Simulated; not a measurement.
Timings for H3O2Br: PBE, CCSD(T) and more

H3O2Br (SMILES Br.OO) has 6 atoms, and is taken here as neutral and with spin multiplicity 1. A run at the CCSD(T)/def2-TZVPPD level (188 basis functions) took 50 s, on 4 threads of an Arm Neoverse V1. Every run below took under a minute.

Neighbour distances: O–O 1.42 Å, Br–H 1.44 Å, O–H 0.97 Å. No bond of normal length joins HBr and H2O2, which come within 1.92 Å. Single points, run with an electronic-structure code. Hardware for each run: 4 threads of an Arm Neoverse V1.

Method     Basis                        Energy (hartree)  Correlation energy (hartree)  HOMO–LUMO gap (eV)  Wall time  Notes
BLYP-D4    def2-TZVPPD (188 functions)  −2726.39786       –                             –                   1.3 s
PBE-D4     def2-TZVPPD (188 functions)  −2725.84781       –                             –                   1.1 s
B97M-V     def2-TZVPPD (188 functions)  −2725.87265       –                             –                   4.0 s
r²SCAN-D4  def2-TZVPPD (188 functions)  −2726.29449       –                             –                   2.0 s
HF         STO-3G (31 functions)        −2693.99501       –                             –                   0.10 s
B3LYP-D4   def2-TZVPPD (188 functions)  −2726.42198       –                             –                   1.7 s
PBE0-D4    def2-TZVPPD (188 functions)  −2725.92769       –                             7.71                1.6 s
ωB97M-V    def2-TZVPPD (188 functions)  −2726.18945       –                             –                   4.5 s
B2PLYP     def2-TZVPPD (188 functions)  −2725.90447       –                             –                   2.7 s      11 frozen orbitals
MP2        def2-QZVPPD (329 functions)  −2725.05226       −1.14626                      –                   8.5 s      11 frozen orbitals
CCSD(T)    def2-TZVPPD (188 functions)  −2724.68669       −0.83580                      –                   50 s       11 frozen orbitals

On like hardware and at like settings, ωB97M-V/def2-TZVPPD took about 4.3 times as long as PBE-D4/def2-TZVPPD, B2PLYP/def2-TZVPPD about 2.6 times and CCSD(T)/def2-TZVPPD about 48 times. No ratio to PBE-D4/def2-TZVPPD is drawn for MP2/def2-QZVPPD, since the runs differ in settings.

The CCSD(T)/def2-TZVPPD run was launched with:
    dft run in.yaml --threads 4 --pin off --events-out ev --progress --plain --max-ram 9574MiB

Each time is the wall time of a single run on a host shared with other jobs, which makes it rough. The times of the program are those of a development build of December 2026. Unless noted, its times include a search for a lower state from other starts. The results hold for the settings shown, and need not be converged.
